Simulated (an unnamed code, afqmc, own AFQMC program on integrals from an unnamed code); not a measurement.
How long does CCSD(T) take for H2O2?

H2O2 has 4 atoms, and is taken here as neutral and with spin multiplicity 3, which need not be its ground state. A run at the CCSD(T)/def2-QZVPP level (174 basis functions) finished in 2.4 min in the unnamed code, on 4 threads of an Arm Neoverse V2.

Neighbour distances: O–H 0.97 Å. No bond of normal length joins HO and HO, which come within 1.88 Å. The geometry need not be a minimum. Single points, run with the unnamed code.

Method    Basis                       Energy (hartree)  Correlation energy (hartree)  Wall time  Hardware                                            Notes
PBE       cc-pVDZ (38 functions)      −151.33473        –                             0.51 s     1 thread, Arm Neoverse V2                           unrestricted
B97M-V    cc-pVDZ (38 functions)      −151.43695        –                             4.8 s      1 thread, Arm Neoverse V2                           unrestricted
r²SCAN    cc-pVDZ (38 functions)      −151.41632        –                             1.3 s      1 thread, Intel Xeon 6975P-C (Granite Rapids)       unrestricted
HF        cc-pVDZ (38 functions)      −150.75763        –                             0.75 s     1 thread, Arm Neoverse V2                           unrestricted
B3LYP     cc-pVDZ (38 functions)      −151.48151        –                             0.87 s     1 thread, Arm Neoverse V2                           unrestricted
HSE06     cc-pVDZ (38 functions)      −151.31044        –                             1.4 s      1 thread, Arm Neoverse V2                           unrestricted
ωB97M-V   cc-pVDZ (38 functions)      −151.41699        –                             11 s       1 thread, Intel Xeon 6975P-C (Granite Rapids)       unrestricted
B2PLYP    cc-pVDZ (38 functions)      −151.33624        –                             3.1 s      1 thread, Arm Neoverse V2                           2 frozen orbitals; unrestricted
MP2       6-31G (22 functions)        −150.88435        −0.19029                      0.42 s     1 thread, Arm Neoverse V2                           2 frozen orbitals; restricted open-shell; also forces
RPA@PBE   cc-pVDZ (38 functions)      −151.29475        −0.62457                      1.1 s      1 thread, Arm Neoverse V2                           2 frozen orbitals; unrestricted
CCSD(T)   def2-TZVPP (90 functions)   −151.27947        −0.46444                      6.0 s      1 × NVIDIA H100 + 2 threads, AMD EPYC 7R13 (Zen 3)  2 frozen orbitals; unrestricted
CCSD(T)   def2-QZVPP (174 functions)  −151.32271        −0.50070                      2.4 min    4 threads, Arm Neoverse V2                          2 frozen orbitals; unrestricted
CCSDT(Q)  cc-pVDZ (38 functions)      −151.12549        −0.36786                      30 s       1 thread, Arm Neoverse V2                           2 frozen orbitals; unrestricted

No ratio to PBE/cc-pVDZ is drawn for the higher levels, because of different hardware or settings or searches for a lower state. The T1 diagnostic reaches 0.100, so coupled cluster is less dependable here than usual.

The geometry is the same as above. Single point, run with afqmc (an in-house AFQMC program). Settings: cc-pVDZ (38 functions); unrestricted; 14 correlated electrons; integrals made beforehand. AFQMC/HF (phaseless, with the HF trial state; statistical error 2.81 millihartree) result: energy −151.12698 hartree.

Another geometry was used too. Neighbour distances: O–H 0.98 to 1.01 Å. No bond of normal length joins HO and HO, which come within 1.89 Å. The geometry need not be a minimum. Single points, computed with the unnamed code. Each run used 1 thread of an Arm Neoverse V2.

Method               Basis                   Energy (hartree)  Wall time  Notes
PBE                  cc-pVDZ (38 functions)  −151.33486        0.54 s     unrestricted
FIC-NEVPT4(SD)(6,6)  STO-3G (12 functions)   −148.76762        0.27 s     restricted open-shell; no search from other starts

No ratio is drawn from the two times, since the runs differ in settings.

The CCSD(T)/def2-QZVPP run was launched with:
    dft run in.yaml --threads 4 --pin off --events-out ev --progress --plain --max-ram 9574MiB

Each time is the wall time of a single run on a host shared with other jobs, which makes it rough. Other jobs may have used the GPU too. The times of the unnamed code are those of a development build of December 2026. Unless noted, its times include a search for a lower state from other starts. Results belong to these settings; their convergence is not shown here.
